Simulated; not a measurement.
# CH3LiSi3: results and run times by method

CH3LiSi3 has 8 atoms, and is taken here as neutral and with spin multiplicity 1. A run at the r²SCAN-D4/def2-SVP level (92 basis functions) took 3.3 s, on 1 thread of an Arm Neoverse V2.

Neighbour distances include: Si–Si 2.29 Å, Si–C 1.81 to 1.85 Å, Li–Si 2.52 to 2.58 Å, Si–H 1.50 to 1.51 Å. Single points, computed with an electronic-structure code. Each run used 1 thread of an Arm Neoverse V2.

| Method | Basis | Energy (hartree) | Wall time | Notes |
| --- | --- | --- | --- | --- |
| r²SCAN-D4 | def2-SVP (92 functions) | −915.36506 | 3.3 s | no search from other starts |
| HF | STO-3G (40 functions) | −903.15963 | 0.36 s |  |

No ratio is drawn from the two times, since the runs differ in settings.

The r²SCAN-D4/def2-SVP run was launched with `dft run input.yaml --threads 1 --pin off --max-ram 2610MiB --events-out events.jsonl --progress --plain --runs-dir runs`.

Times are wall-clock times, each measured once on a host shared with other jobs, which makes it rough. The program was a development build of December 2026, and later builds may differ in speed. Unless noted, its times include a search for a lower state from other starts. The results hold for the settings shown, and need not be converged.
